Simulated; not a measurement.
# LiBHO at 6 levels of theory: results, times and hardware

LiBHO has 4 atoms, and is taken here with a charge of +1 and with spin multiplicity 1. A run at the CCSD(T)/def2-TZVPP level (95 basis functions) finished in 0.90 s, on 2 threads of an AMD EPYC 9R45 (Zen 5). Every run below took under ten seconds.

Neighbour distances: B–O 1.25 Å, Li–B 2.23 Å, O–H 0.96 Å. Single points, run with an electronic-structure code. Settings: def2-TZVPP (95 functions). Each run used 2 threads of an AMD EPYC 9R45 (Zen 5).

| Method | Energy (hartree) | Correlation energy (hartree) | HOMO–LUMO gap (eV) | Wall time | Notes |
| --- | --- | --- | --- | --- | --- |
| PBE-D4 | −107.87376 | – | – | 0.25 s |  |
| r²SCAN-D4 | −107.95979 | – | – | 0.45 s |  |
| B3LYP-D4 | −108.03457 | – | – | 0.35 s |  |
| PBE0-D4 | −107.88338 | – | 7.66 | 0.30 s |  |
| ωB97M-V | −107.98611 | – | – | 0.85 s |  |
| CCSD(T) | −107.81359 | −0.37001 | – | 0.90 s | 2 frozen orbitals |

No ratio to PBE-D4 is drawn for the higher levels, because of a very short run.

The CCSD(T) run was launched with `dft run in.yaml --threads 2 --pin off --events-out ev --progress --plain --max-ram 4352MiB`.

Times are wall-clock times, each measured once on a shared host, where other jobs can slow it. The program was a development build of December 2026, and later builds may differ in speed. Unless noted, its times include a search for a lower state from other starts. Results belong to these settings; their convergence is not shown here.
